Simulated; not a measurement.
# C6H7F: results and run times by method

C6H7F (SMILES FC1C2CC3C1C23) has 14 atoms, and is taken here as neutral and with spin multiplicity 1. A run at the r²SCAN-D4/def2-SVP level (133 basis functions) took 1.8 s, on 4 threads of an Arm Neoverse V1.

Neighbour distances: C–F 1.38 Å, C–C 1.50 to 1.56 Å, C–H 1.07 to 1.10 Å. Single points, computed with an electronic-structure code. Each one ran with 4 threads of an Arm Neoverse V1.

| Method | Basis | Energy (hartree) | Wall time | Notes |
| --- | --- | --- | --- | --- |
| r²SCAN-D4 | def2-SVP (133 functions) | −332.15987 | 1.8 s | no search from other starts |
| HF | STO-3G (42 functions) | −326.45903 | 0.18 s |  |

No cost ratio is given, since the runs differ in settings.

The r²SCAN-D4/def2-SVP run was launched with `dft run input.yaml --threads 4 --pin off --max-ram 7830MiB --events-out events.jsonl --progress --plain --runs-dir runs`.

Times are wall-clock times, each measured once on a shared host, where other jobs can slow it. The times of the program are those of a development build of December 2026. Unless noted, its times include a search for a lower state from other starts. The results hold for the settings shown, and need not be converged.
